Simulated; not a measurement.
# Timings for K8I5Br3: PBEsol and HSE06

The system is a periodic cell of composition K8I5Br3. A run at the HSE06 level (64 atoms, 1×1×1 k mesh) finished in 54 s, on one NVIDIA GB300 GPU and 8 threads of an Arm Neoverse V2. Every run below took under a minute.

Cell: 64 atoms, space group P1, edges of 13.700 Å, angles of 90°, 40.17 Å³ per atom. Single point with forces, populations and analysis of states, run with an electronic-structure code. Settings: plane waves to 420 eV with PAW; a 1×1×1 k mesh; no spin polarisation. HSE06 took 54 s on one NVIDIA GB300 GPU and 8 threads of an Arm Neoverse V2. Result: gap 5.01 eV, largest force 0.017 eV/Å.

Starting cell: 64 atoms, space group P1, edges of 13.658 Å, angles of 90°, 39.81 Å³ per atom. Relaxation of the atoms and part of the cell, computed with an electronic-structure code. Further output: populations. Settings: plane waves to 420 eV with PAW; a 1×1×1 shifted k mesh; no spin polarisation; symmetry off. PBEsol took 13 s on one NVIDIA GB300 GPU and 8 threads of an Arm Neoverse V2. Result: relaxed volume 40.17 Å³/atom, gap 4.29 eV.

The HSE06 run was launched with `dft run in.yaml --threads 8 --pin off --max-ram 118750MiB --runs-dir r --events-out ev --progress --plain --backend cuda --devices 0,`.

Times are wall-clock times, each measured once on a host shared with other jobs, which makes it rough. Other jobs may have used the GPU too. The program was a development build of December 2026, and later builds may differ in speed. Gaps are read on the k mesh, which can miss the band edges. Results belong to these settings; their convergence is not shown here.
